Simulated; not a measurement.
What PBE and HSE06 cost for GaAl7P8

The system is a periodic cell of composition GaAl7P8. A run at the HSE06 level (16 atoms, 4×4×4 k mesh) needed 3.8 min, on 8 threads of an Intel Xeon 6975P-C (Granite Rapids). Every run below took under five minutes.

Cell: 16 atoms, space group P1, edges of 6.695, 6.695 and 7.732 Å, angles of 90°, 106.8° and 99.6°, 20.42 Å³ per atom. Single points with forces and stress, run with an electronic-structure code. Settings: a 4×4×4 k mesh; no spin polarisation.

Method  Basis                         Gap (eV)  Pressure (GPa)  Largest force (eV/Å)  Wall time  Hardware                                        Notes
PBEsol  PAW (an earlier set), 420 eV  1.46      0.0             0.001                 19 s       8 threads, Arm Neoverse V1                      also bands on a path
r²SCAN  PAW (an earlier set), 500 eV  1.91      0.4             0.033                 8.5 s      8 threads, Intel Xeon 6975P-C (Granite Rapids)
HSE06   PAW (an earlier set), 420 eV  2.27      0.4             0.076                 3.8 min    8 threads, Intel Xeon 6975P-C (Granite Rapids)  also bands on a path

No ratio to PBEsol is drawn for r²SCAN or HSE06, since the runs differ in hardware and settings. From PBEsol to HSE06 the gap goes from 1.46 to 2.27 eV.

Starting cell: 16 atoms, space group P1, edges of 6.690, 6.690 and 7.725 Å, angles of 90°, 106.8° and 99.6°, 20.37 Å³ per atom. Relaxations of cell and atoms, run with an electronic-structure code. Settings: a 4×4×4 k mesh; no spin polarisation.

Method  Basis                         Relaxed volume (Å³/atom)  Gap (eV)  Wall time  Hardware                                              Notes
PBE     PAW (an earlier set), 420 eV  20.88                     1.64      53 s       8 threads, Arm Neoverse V1
r²SCAN  PAW (an earlier set), 500 eV  20.52                     1.92      85 s       8 threads, Intel Xeon Platinum 8259CL (Cascade Lake)  also fields on a grid

No cost ratio is given, since the runs differ in hardware and settings.

The HSE06 run was launched with:
    dft run input.yaml --threads 8 --pin off --max-ram 24576MiB --backend cpu --events-out ev --progress --plain --runs-dir out

Times are wall-clock times, each measured once on a shared host, where other jobs can slow it. The times of the program are those of a development build of December 2026. Gaps are read on the k mesh, which can miss the band edges. The results hold for the settings shown, and need not be converged.
